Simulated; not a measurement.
# Timings for CH6O2Sn: PBE, CCSD(T) and more

CH6O2Sn (SMILES [CH3][SnH]([OH])[OH]) has 10 atoms, and is taken here as neutral and with spin multiplicity 1. A run at the CCSD(T)/def2-TZVPP level (227 basis functions) finished in 5.5 s, on one NVIDIA H100 GPU and 2 threads of an AMD EPYC 7R13 (Zen 3). Every run below took under five minutes.

Neighbour distances include: Sn–O 1.97 Å, Sn–C 2.12 Å, Sn–H 1.70 Å, O–H 0.96 Å. Single points, run with an electronic-structure code. Settings: core potential.

| Method | Basis | Energy (hartree) | Correlation energy (hartree) | HOMO–LUMO gap (eV) | Dipole (D) | Wall time | Hardware | Notes |
| --- | --- | --- | --- | --- | --- | --- | --- | --- |
| PBE-D4 | def2-TZVPP (227 functions) | −406.36809 | – | 5.49 | 1.10 | 3.3 s | 2 threads, AMD EPYC 7R13 (Zen 3) | also forces |
| r²SCAN-D4 | def2-TZVPP (227 functions) | −406.56897 | – | 6.24 | 1.15 | 5.5 s | 2 threads, AMD EPYC 7R13 (Zen 3) | also forces |
| B3LYP-D4 | def2-TZVPP (227 functions) | −406.67477 | – | 7.43 | 1.17 | 8.0 s | 2 threads, AMD EPYC 7R13 (Zen 3) | also forces |
| PBE0-D4 | def2-TZVPP (227 functions) | −406.38261 | – | 8.05 | – | 6.0 s | 2 threads, AMD EPYC 7R13 (Zen 3) |  |
| ωB97M-V | def2-TZVPP (227 functions) | −406.46192 | – | 12.05 | 1.17 | 12 s | 2 threads, AMD EPYC 7R13 (Zen 3) | also forces |
| B2PLYP | def2-TZVPP (227 functions) | −406.24126 | – | – | – | 7.0 s | 2 threads, AMD EPYC 7R13 (Zen 3) | 7 frozen orbitals |
| MP2 | def2-QZVPP (433 functions) | −405.83380 | −1.26633 | – | – | 4.0 s | 1 × NVIDIA H100 + 2 threads, AMD EPYC 7R13 (Zen 3) | 7 frozen orbitals |
| CCSD(T) | def2-TZVPP (227 functions) | −405.60463 | −1.04945 | – | – | 5.5 s | 1 × NVIDIA H100 + 2 threads, AMD EPYC 7R13 (Zen 3) | 7 frozen orbitals |

At the same numerical settings on the same kind of machine, ωB97M-V/def2-TZVPP took about 2.2 times as long as r²SCAN-D4/def2-TZVPP. No ratio to r²SCAN-D4/def2-TZVPP is drawn for the other higher levels, because of different hardware or settings or possibly different loads on the hosts.

Neighbour distances at the start include: Sn–O 1.94 to 1.97 Å, Sn–C 2.16 Å, Sn–H 1.70 Å, O–H 0.95 to 0.96 Å. Geometry optimisation, computed with an electronic-structure code. Settings: def2-TZVP (179 functions); core potential. PBE0-D4 took 1.7 min on one NVIDIA H100 GPU and 2 threads of an AMD EPYC 7R13 (Zen 3). Result: energy −406.37795 hartree, dipole 1.15 D.

The CCSD(T)/def2-TZVPP run was launched with `dft run in.yaml --threads 2 --pin off --events-out ev --progress --plain --max-ram 22528MiB --backend cuda --devices 0, --max-vram 18GiB`.

Times are wall-clock times, each measured once on a shared host, where other jobs can slow it. Other jobs may have used the GPU too. The program was a development build of December 2026, and later builds may differ in speed. Unless noted, its times include a search for a lower state from other starts. Results belong to these settings; their convergence is not shown here.
